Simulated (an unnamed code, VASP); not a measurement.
# Timings for IrO: PBE, HSE06 and more

The system is a crystal of composition IrO. A run at the HSE06 level (2 atoms, 6×6×6 k mesh) finished in 43 min in VASP, with 1 MPI rank on an Intel Xeon.

Cell: 2 atoms, space group Pm-3m, edges of 2.810 Å, angles of 90°, 11.10 Å³ per atom. Single points with populations, run with VASP 6.6.1. Settings: spin-polarised.
- PBE (plane waves to 520 eV with PAW (Ir, O); 14×14×14 mesh; also fields on a grid): 2.1 min with 1 MPI rank on an Intel Xeon Platinum 8259CL (Cascade Lake); no gap, pressure 0.1 GPa, net moment 0.00 μB
- r²SCAN (plane waves to 660 eV with PAW (Ir, O); 14×14×14 mesh; also fields on a grid): 3.5 min with 1 MPI rank on an AMD EPYC (Zen 5); no gap, pressure −5.6 GPa, net moment 0.00 μB
- HSE06 (plane waves to 520 eV with PAW (Ir, O); 6×6×6 mesh): 43 min with 1 MPI rank on an Intel Xeon; no gap, pressure −10.5 GPa, net moment 0.62 μB

No ratio to PBE is drawn for r²SCAN or HSE06, since the runs differ in hardware and settings. The times of r²SCAN and HSE06 include a first step with PBE, which took 50 s and 11 s.

Starting cell: 2 atoms, space group Pm-3m, edges of 2.521 Å, angles of 90°, 8.01 Å³ per atom. Relaxations of cell and atoms, run with the unnamed code. Settings: an 8×8×8 k mesh.
- PBEsol (plane waves to 420 eV with PAW; no spin polarisation): relaxed volume 10.66 Å³/atom, no gap
- r²SCAN (plane waves to 500 eV with PAW; spin-polarised; also populations): relaxed volume 10.82 Å³/atom, no gap, net moment 0.53 μB

Each step of the HSE06 run was launched with `mpirun -np 1 vasp_std > vasp.out`.

Each time is the wall time of a single run on a host shared with other jobs, which makes it rough. The unnamed code was a development build of December 2026. Some runs may not have reached the lowest state. Results belong to these settings; their convergence is not shown here.
